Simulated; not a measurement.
ScIr2Al at 2 levels of theory: results, times and hardware

The system is a crystal of composition ScIr2Al. A relaxation of cell and atoms at the r²SCAN level (4 atoms, 14×14×14 k mesh) needed 79 s, on 1 thread of an Arm Neoverse V2.

Starting cell: 4 atoms, space group Fm-3m, edges of 4.390 Å, angles of 60°, 14.96 Å³ per atom. Relaxations of cell and atoms, run with an electronic-structure code. Settings: a 14×14×14 k mesh; no spin polarisation. Each one ran with 1 thread of an Arm Neoverse V2.

Method  Basis        Relaxed volume (Å³/atom)  Gap (eV)  Wall time
PBE     PAW, 420 eV  15.19                     none      31 s
r²SCAN  PAW, 500 eV  14.90                     none      79 s

No cost ratio is given, since the runs differ in settings.

The r²SCAN run was launched with:
    dft run input.yaml --threads 1 --pin off --max-ram 2560MiB --backend cpu --events-out ev --progress --plain --runs-dir out

Times are wall-clock times, each measured once on a shared host, where other jobs can slow it. The times of the program are those of a development build of December 2026. The results hold for the settings shown, and need not be converged.
